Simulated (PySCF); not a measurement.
# The cost of calculations on C2H4S2

C2H4S2 (SMILES C[S+]1[CH]S1) has 8 atoms, and is taken here with a charge of +1 and with spin multiplicity 2. A run at the PBE0-D3(BJ)/def2-TZVP level (160 basis functions) finished in 8.1 s in PySCF, on 1 thread of an Arm Neoverse V1. Every run below took under a minute.

Neighbour distances: S–S 2.11 Å, C–S 1.71 to 1.80 Å, C–H 1.09 to 1.10 Å. Single points, run with PySCF 2.14.0 (with in-house routines). Settings: def2-TZVP (160 functions); unrestricted; density fitting.
- M06-2X: 24 s on 1 thread of an Arm Neoverse V1; energy −874.60718 hartree
- PBE0-D3(BJ): 8.1 s on 1 thread of an Arm Neoverse V1; energy −874.32299 hartree
- ωB97X-D3(BJ): 7.3 s on 1 thread of an AMD EPYC 9R45 (Zen 5); energy −874.74789 hartree

No ratio to M06-2X is drawn for PBE0-D3(BJ) or ωB97X-D3(BJ), since the runs differ in hardware or settings.

Times are wall-clock times, each measured once on a host shared with other jobs, which makes it rough. Results belong to these settings; their convergence is not shown here.
